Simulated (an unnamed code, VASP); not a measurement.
How long does G₀W₀@PBE take for BeZnSe2?

The system is a crystal of composition BeZnSe2. A run at the G₀W₀@PBE level (4 atoms, 4×4×4 k mesh) needed 20 min in VASP, with 1 MPI rank on an AMD EPYC (Zen 5).

Cell: 4 atoms, space group P-4m2, edges of 3.813, 3.813 and 5.466 Å, angles of 90°, 19.87 Å³ per atom. Single points, run with VASP 6.6.1. Settings: no spin polarisation.

Method    Basis                              k mesh  Gap (eV)  Pressure (GPa)  Largest force (eV/Å)  Wall time  Hardware                      Notes
PBE       PAW (Be, Se, Zn), 600 eV           4×4×4   2.40      1.9             0.203                 33 s       1 MPI rank, AMD EPYC (Zen 5)  also forces and stress
r²SCAN    PAW (Be, Se, Zn), 660 eV           4×4×4   3.02      0.2             0.023                 83 s       1 MPI rank, Intel Xeon        also forces and stress
HSE06     PAW (Be, Se, Zn), 520 eV           4×4×4   3.51      0.5             0.185                 28 min     1 MPI rank, AMD EPYC (Zen 5)  also forces and stress
PBE0      PAW (Be, Se, Zn), 520 eV           4×4×4   4.20      0.3             0.166                 35 min     1 MPI rank, AMD EPYC (Zen 5)  also forces and stress
G₀W₀@LDA  PAW (Be_GW, Se_GW, Zn_GW), 500 eV  2×2×2   3.20      –               –                     4.4 min    1 MPI rank, AMD EPYC (Zen 5)  118 bands; screening to 200 eV; PRECFOCK = Fast
G₀W₀@PBE  PAW (Be_GW, Se_GW, Zn_GW), 500 eV  4×4×4   3.63      –               –                     20 min     1 MPI rank, AMD EPYC (Zen 5)  250 bands; screening to 120 eV; PRECFOCK = Fast

No ratio to PBE is drawn for the higher levels, since the runs differ in hardware or settings. The 3.20 eV of G₀W₀@LDA is a quasiparticle gap; its starting point has 2.11 eV. The times of r²SCAN, HSE06 and PBE0 include a first step with PBE, which took 25 s, 20 s and 20 s. Of the 20 min for G₀W₀@PBE, the GW step itself took 16 min.

The cell is the same as above. Single points with forces and stress, run with the unnamed code. Settings: no spin polarisation.

Method  Basis        k mesh  Gap (eV)  Pressure (GPa)  Largest force (eV/Å)  Notes
PBE     PAW, 420 eV  6×6×6   2.40      1.6             0.168                 also bands on a path
r²SCAN  PAW, 500 eV  4×4×4   3.01      0.1             0.022
HSE06   PAW, 420 eV  4×4×4   3.52      0.5             0.173                 also bands on a path

No ratio to PBE is drawn for r²SCAN or HSE06, since the runs differ in hardware and settings.

Starting cell: 4 atoms, space group P-4m2, edges of 3.838, 3.838 and 5.513 Å, angles of 90°, 20.31 Å³ per atom. Relaxation of cell and atoms, run with VASP 6.6.1. Settings: plane waves to 660 eV with PAW (Be, Se, Zn); a 6×6×4 k mesh; no spin polarisation. r²SCAN took 17 min with 1 MPI rank on an AMD EPYC (Zen 5). Result: relaxed volume 19.89 Å³/atom, gap 3.02 eV.

The time of r²SCAN includes a first relaxation with PBE, which took 51 s.

Each step of the G₀W₀@PBE run was launched with:
    mpirun -np 1 vasp_std > vasp.out

Times are wall-clock times, each measured once on a shared host, where other jobs can slow it. The unnamed code was a development build of December 2026. Gaps are read on the k mesh, which can miss the band edges. The 2×2×2 mesh is coarse, and a denser one would cost more. Results belong to these settings; their convergence is not shown here.
